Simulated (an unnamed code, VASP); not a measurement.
MgO at 5 levels of theory: results, times and hardware

The system is a periodic cell of composition MgO. A run at the HSE06 level (128 atoms, 1×1×1 shifted k mesh) took 68 s in the unnamed code, on one NVIDIA GB300 GPU and 8 threads of an Arm Neoverse V2.

Cell: 128 atoms, space group Fm-3m, edges of 11.920 Å, angles of 60°, 9.36 Å³ per atom. Single points with forces, populations and analysis of states, run with the unnamed code. Settings: no spin polarisation.

Method  Basis        k mesh         Gap (eV)  Wall time  Hardware                                            Notes
LDA     PAW, 420 eV  1×1×1 shifted  4.93      28 s       1 × NVIDIA H100 + 2 threads, AMD EPYC 7R13 (Zen 3)  symmetry off
PBE     PAW, 420 eV  1×1×1 shifted  5.02      27 s       1 × NVIDIA H100 + 2 threads, AMD EPYC 7R13 (Zen 3)  symmetry off
r²SCAN  PAW, 500 eV  1×1×1          5.61      6.7 s      1 × NVIDIA GB300 + 8 threads, Arm Neoverse V2
HSE06   PAW, 420 eV  1×1×1 shifted  6.77      68 s       1 × NVIDIA GB300 + 8 threads, Arm Neoverse V2       symmetry off
PBE0    PAW, 420 eV  1×1×1 shifted  7.53      2.0 min    1 × NVIDIA H100 + 2 threads, AMD EPYC 7R13 (Zen 3)  symmetry off

No ratio to PBE is drawn for r²SCAN, HSE06 or PBE0, because of different hardware or settings or a GPU on a shared host. From PBE to HSE06 the gap goes from 5.02 to 6.77 eV.

Another cell: 128 atoms, space group Fm-3m, edges of 12.033 Å, angles of 60°, 9.63 Å³ per atom. Single points, run with VASP 6.6.1. Settings: plane waves to 520 eV with PAW (Mg, O); a 1×1×1 k mesh; no spin polarisation.

Method  Gap (eV)  Pressure (GPa)  Notes
PBE     4.43      −0.8
r²SCAN  5.30      −6.6            also fields on a grid
HSE06   6.14      −6.2            PRECFOCK = Fast; also fields on a grid

The gap is 1.71 eV wider with HSE06 than with PBE.

Each step of the HSE06 (VASP) run was launched with:
    mpirun -np 1 vasp_gam > vasp.out

Times are wall-clock times, each measured once on a host shared with other jobs, which makes it rough. Other jobs may have used the GPU too. The times of the unnamed code are those of a development build of December 2026. Gaps are read on the k mesh, which can miss the band edges. Results belong to these settings; their convergence is not shown here.
